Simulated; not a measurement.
# The cost of calculations on C6H8O

C6H8O (SMILES C#CC1CC(O)C1) has 15 atoms, and is taken here as neutral and with spin multiplicity 1. A run at the CCSD(T)/def2-SVP level (138 basis functions) finished in 56 s, on 2 threads of an Intel Xeon at 2.7 GHz. Every run below took under a minute.

Neighbour distances: C–O 1.40 Å, C–C 1.21 to 1.56 Å, O–H 0.97 Å, C–H 1.07 to 1.11 Å. Single points, computed with an electronic-structure code. Each run used 2 threads of an Intel Xeon at 2.7 GHz.
- MP2 (def2-TZVPP, 329 functions; 7 frozen orbitals): 28 s; energy −307.95612 hartree, correlation energy −1.21174 hartree
- CCSD(T) (def2-SVP, 138 functions; 7 frozen orbitals): 56 s; energy −307.47712 hartree, correlation energy −1.08034 hartree

No ratio is drawn from the two times, since the runs differ in settings.

Another geometry was used too. Neighbour distances: C–O 1.40 Å, C–C 1.20 to 1.55 Å, O–H 0.96 Å, C–H 1.05 to 1.09 Å. Single point, run with an electronic-structure code. Settings: def2-SVP (138 functions); no search from other starts. r²SCAN-D4 took 3.6 s on 2 threads of an Intel Xeon at 2.7 GHz. Result: energy −308.15677 hartree, HOMO–LUMO gap 6.71 eV.

The CCSD(T)/def2-SVP run was launched with `dft run input.yaml --threads 2 --pin off --max-ram 5220MiB --events-out events.jsonl --progress --plain --runs-dir runs`.

Each time is the wall time of a single run on a host shared with other jobs, which makes it rough. The program was a development build of December 2026, and later builds may differ in speed. Unless noted, its times include a search for a lower state from other starts. Results belong to these settings; their convergence is not shown here.
